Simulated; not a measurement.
ZnSiPO: results and run times by method

ZnSiPO (SMILES [O]1[Si]2=[P][Zn-]12) has 4 atoms, and is taken here with a charge of −1 and with spin multiplicity 3, which need not be its ground state. A run at the CCSD(T)/def2-SVPD level (105 basis functions) needed 2.3 min, on 1 thread of an AMD EPYC (Zen 3). Every run below took under five minutes.

Neighbour distances include: Zn–P 2.46 Å, Zn–Si 2.69 Å, Zn–O 2.26 Å, Si–P 2.17 Å. Single points, run with an electronic-structure code. Settings: unrestricted. Each one ran with 1 thread of an AMD EPYC (Zen 3).

Method   Basis                        Energy (hartree)  Correlation energy (hartree)  Wall time  Notes
MP2      def2-TZVPPD (203 functions)  −2483.73249       −1.30916                      1.7 min    16 frozen orbitals
CCSD(T)  def2-SVPD (105 functions)    −2482.66899       −0.79542                      2.3 min    16 frozen orbitals

No cost ratio is given, since the runs differ in settings.

The CCSD(T)/def2-SVPD run was launched with:
    dft run input.yaml --threads 1 --pin off --max-ram 2610MiB --events-out events.jsonl --progress --plain --runs-dir runs

Times are wall-clock times, each measured once on a shared host, where other jobs can slow it. The program was a development build of December 2026, and later builds may differ in speed. Unless noted, its times include a search for a lower state from other starts. Results belong to these settings; their convergence is not shown here.
